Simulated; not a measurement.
# BaSrNbBiO6 at 2 levels of theory: results, times and hardware

The system is a crystal of composition BaSrNbBiO6. A run at the r²SCAN level (10 atoms, 6×6×6 k mesh) finished in 86 s, on 2 threads of an Arm Neoverse N1. Every run below took under five minutes.

Cell: 10 atoms, space group F-43m, edges of 6.123 Å, angles of 60°, 16.23 Å³ per atom. Single points with forces and stress, computed with an electronic-structure code. Settings: no spin polarisation.
- PBE (plane waves to 420 eV with PAW; 4×4×4 mesh): 2.8 s on 2 threads of an Arm Neoverse V2; gap 2.02 eV, pressure −2.1 GPa, largest force 0.407 eV/Å
- r²SCAN (plane waves to 500 eV with PAW; 6×6×6 mesh; also Bader charges and fields on a grid): 86 s on 2 threads of an Arm Neoverse N1; gap 2.31 eV, pressure −5.1 GPa, largest force 0.472 eV/Å

No ratio is drawn from the two times, since the runs differ in hardware and settings.

The r²SCAN run was launched with `dft run input.yaml --threads 2 --pin off --max-ram 4096MiB --backend cpu --events-out ev --progress --plain --runs-dir out`.

Times are wall-clock times, each measured once on a shared host, where other jobs can slow it. The program was a development build of December 2026, and later builds may differ in speed. Gaps are read on the k mesh, which can miss the band edges. Results belong to these settings; their convergence is not shown here.
